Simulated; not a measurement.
# What HF and r²SCAN cost for BSi2H5O

BSi2H5O (SMILES O=[Si+][BH2-][SiH3]) has 9 atoms, and is taken here as neutral and with spin multiplicity 1. A run at the r²SCAN-D4/def2-SVP level (89 basis functions) needed 1.6 s, on 2 threads of an Arm Neoverse V1. Every run below took under ten seconds.

Neighbour distances: Si–O 1.51 Å, B–Si 1.91 to 2.01 Å, Si–H 1.47 to 1.48 Å, B–H 1.20 Å. Single points, computed with an electronic-structure code. Hardware for each run: 2 threads of an Arm Neoverse V1.
- r²SCAN-D4 (def2-SVP, 89 functions; no search from other starts): 1.6 s; energy −681.66355 hartree
- HF (STO-3G, 33 functions): 0.14 s; energy −672.25753 hartree

No cost ratio is given, since the runs differ in settings.

The r²SCAN-D4/def2-SVP run was launched with `dft run input.yaml --threads 2 --pin off --max-ram 4350MiB --events-out events.jsonl --progress --plain --runs-dir runs`.

Times are wall-clock times, each measured once on a shared host, where other jobs can slow it. The program was a development build of December 2026, and later builds may differ in speed. Unless noted, its times include a search for a lower state from other starts. The results hold for the settings shown, and need not be converged.
